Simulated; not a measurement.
# How long does CCSD(T) take for PbCl2?

PbCl2 has 3 atoms, and is taken here as neutral and with spin multiplicity 5, which need not be its ground state. A run at the CCSD(T)/def2-TZVPP level (134 basis functions) finished in 40 s, on 4 threads of an Arm Neoverse V2, building on an earlier run. Every run below took under a minute.

No bond of normal length joins Pb, Cl and Cl, which come within 3.35 Å. Single points, run with an electronic-structure code. Settings: unrestricted; core potential; started from an earlier run. Hardware for each run: 4 threads of an Arm Neoverse V2.

| Method | Basis | Energy (hartree) | Correlation energy (hartree) | Wall time | Notes |
| --- | --- | --- | --- | --- | --- |
| PBE-D4 | def2-TZVP (124 functions) | −1112.79441 | – | 7.5 s | no search from other starts |
| revPBE-D4 | def2-TZVP (124 functions) | −1113.06144 | – | 7.5 s | no search from other starts |
| B97M-V | def2-TZVP (124 functions) | −1112.88853 | – | 39 s | no search from other starts |
| r²SCAN-D4 | def2-TZVP (124 functions) | −1113.17143 | – | 16 s | no search from other starts |
| BHLYP-D4 | def2-TZVP (124 functions) | −1113.04368 | – | 12 s | no search from other starts |
| PBE0-D4 | def2-TZVP (124 functions) | −1112.84240 | – | 28 s |  |
| r²SCAN0-D4 | def2-TZVP (124 functions) | −1113.11396 | – | 24 s | no search from other starts |
| MP2 | def2-TZVP (124 functions) | −1111.46051 | −0.67208 | 2.7 s | 14 frozen orbitals; no search from other starts |
| RPA@PBE | def2-TZVP (124 functions) | −1111.77970 | −1.02794 | 26 s | 14 frozen orbitals; no search from other starts |
| CCSD(T) | def2-TZVPP (134 functions) | −1111.50644 | −0.71791 | 40 s | 14 frozen orbitals; no search from other starts |

No ratio to PBE-D4/def2-TZVP is drawn for the higher levels, because of different settings or a start from an earlier run.

The CCSD(T)/def2-TZVPP run was launched with `dft run in.yaml --threads 4 --pin off --events-out ev --progress --plain --max-ram 3916MiB`.

Each time is the wall time of a single run on a host shared with other jobs, which makes it rough. The program was a development build of December 2026, and later builds may differ in speed. Unless noted, its times include a search for a lower state from other starts. The results hold for the settings shown, and need not be converged.
